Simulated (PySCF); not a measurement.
# What PBE and B3LYP cost for C11H12BrFSi

C11H12BrFSi (SMILES C[Si](C)(C)C#Cc1ccc(Br)cc1F) has 26 atoms, and is taken here as neutral and with spin multiplicity 1. An NMR calculation at the B3LYP/pcSseg-1 level (329 basis functions) needed 5.0 min in PySCF, on 1 thread of an AMD EPYC 9R14 (Zen 4).

Neighbour distances include: C–Br 1.90 Å, Si–C 1.86 to 1.91 Å, C–F 1.34 Å, C–C 1.21 to 1.41 Å. NMR calculations, run with PySCF 2.14.0 (with in-house routines). Settings: pcSseg-1 (329 functions); density fitting. Each one ran with 1 thread of an AMD EPYC 9R14 (Zen 4).

| Method | Mean C shielding (ppm) | Mean H shielding (ppm) | HOMO–LUMO gap (eV) | Wall time |
| --- | --- | --- | --- | --- |
| PBE | 87.7 | 29.61 | 3.58 | 5.3 min |
| B3LYP | 85.5 | 29.79 | 4.98 | 5.0 min |
| PBE0 | 91.0 | 29.63 | 5.34 | 2.9 min |

No ratio to PBE is drawn for B3LYP or PBE0, because of possibly different loads on the hosts. A busy host probably lengthened the runs of PBE, B3LYP and PBE0.

Times are wall-clock times, each measured once on a shared host, where other jobs can slow it. The results hold for the settings shown, and need not be converged.
